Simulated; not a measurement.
# Be2Te2: results and run times by method

Be2Te2 has 4 atoms, and is taken here as neutral and with spin multiplicity 5, which need not be its ground state. A run at the CCSD(T)/def2-TZVPP level (138 basis functions) finished in 25 s, on 4 threads of an Arm Neoverse V1, building on an earlier run. Every run below took under a minute.

Neighbour distances: Be–Te 2.48 Å. Single points, run with an electronic-structure code. Settings: unrestricted; no search from other starts; core potential; started from an earlier run. Each run used 4 threads of an Arm Neoverse V1.

| Method | Basis | Energy (hartree) | Correlation energy (hartree) | Wall time | Notes |
| --- | --- | --- | --- | --- | --- |
| BLYP-D4 | def2-TZVP (138 functions) | −565.35865 | – | 4.1 s |  |
| PBE-D4 | def2-TZVP (138 functions) | −565.40207 | – | 4.3 s |  |
| r²SCAN-D4 | def2-TZVP (138 functions) | −565.67155 | – | 11 s |  |
| HF | def2-TZVP (138 functions) | −563.26955 | – | 2.8 s |  |
| B3LYP-D4 | def2-TZVP (138 functions) | −565.66195 | – | 5.5 s |  |
| PBE0-D4 | def2-TZVP (138 functions) | −565.45192 | – | 6.0 s |  |
| r²SCAN0-D4 | def2-TZVP (138 functions) | −565.62025 | – | 12 s |  |
| MP2 | def2-TZVP (138 functions) | −564.24721 | −0.97764 | 2.2 s | 8 frozen orbitals |
| RPA@PBE | def2-TZVP (138 functions) | −564.57907 | −1.35580 | 5.5 s | 8 frozen orbitals |
| CCSD(T) | def2-TZVPP (138 functions) | −564.24455 | −0.97497 | 25 s | 8 frozen orbitals |

No ratio to PBE-D4/def2-TZVP is drawn for the higher levels, because of different settings or a start from an earlier run.

The CCSD(T)/def2-TZVPP run was launched with `dft run in.yaml --threads 4 --pin off --events-out ev --progress --plain --max-ram 3916MiB`.

Times are wall-clock times, each measured once on a shared host, where other jobs can slow it. The times of the program are those of a development build of December 2026. Results belong to these settings; their convergence is not shown here.
